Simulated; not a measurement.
Timings for ZrH2SOF2: r²SCANh and PBE0-DH

ZrH2SOF2 has 7 atoms, and is taken here with a charge of +1 and with spin multiplicity 2. A run at the PBE0-DH/def2-mTZVP level (123 basis functions) needed 9.0 s, on 4 threads of an Intel Xeon 6975P-C (Granite Rapids).

Neighbour distances include: Zr–S 2.46 Å, Zr–F 1.90 Å, Zr–O 1.90 Å, S–H 1.35 Å. Single points with forces, computed with an electronic-structure code. Settings: unrestricted; core potential. Each one ran with 4 threads of an Intel Xeon 6975P-C (Granite Rapids).

Method          Basis                       Energy (hartree)  Wall time  Notes
r²SCANh-D3(BJ)  def2-TZVP (182 functions)   −722.45368        7.0 s      scalar-relativistic
PBE0-DH         def2-mTZVP (123 functions)  −720.86284        9.0 s      8 frozen orbitals; density fitting

No ratio is drawn from the two times, since the runs differ in settings.

The PBE0-DH/def2-mTZVP run was launched with:
    dft run in.yaml --threads 4 --pin off --events-out ev --progress --plain --max-ram 10444MiB

Times are wall-clock times, each measured once on a shared host, where other jobs can slow it. The program was a development build of December 2026, and later builds may differ in speed. Unless noted, its times include a search for a lower state from other starts. Results belong to these settings; their convergence is not shown here.
